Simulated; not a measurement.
# SnH2I at 6 levels of theory: results, times and hardware

SnH2I has 4 atoms, and is taken here with a charge of +1 and with spin multiplicity 1. A run at the CCSD(T)/def2-TZVPP level (128 basis functions) needed 17 s, on 2 threads of an AMD EPYC 7B13 (Zen 3).

Neighbour distances: Sn–I 2.99 Å, I–H 1.62 Å, Sn–H 1.76 Å. Single points, run with an electronic-structure code. Settings: def2-TZVPP (128 functions); core potential. Hardware for each run: 2 threads of an AMD EPYC 7B13 (Zen 3).
- PBE-D4: 0.95 s; energy −512.92364 hartree
- r²SCAN-D4: 2.0 s; energy −513.12751 hartree
- B3LYP-D4: 1.4 s; energy −513.11512 hartree
- PBE0-D4: 1.3 s; energy −512.95442 hartree, HOMO–LUMO gap 4.44 eV
- ωB97M-V: 4.2 s; energy −512.86062 hartree
- CCSD(T) (8 frozen orbitals): 17 s; energy −511.71874 hartree, correlation energy −0.79452 hartree

On like hardware and at like settings, ωB97M-V took about 2.1 times as long as r²SCAN-D4, and CCSD(T) about 8.5 times.

The CCSD(T) run was launched with `dft run in.yaml --threads 2 --pin off --events-out ev --progress --plain --max-ram 4352MiB`.

Each time is the wall time of a single run on a host shared with other jobs, which makes it rough. The times of the program are those of a development build of December 2026. Unless noted, its times include a search for a lower state from other starts. The results hold for the settings shown, and need not be converged.
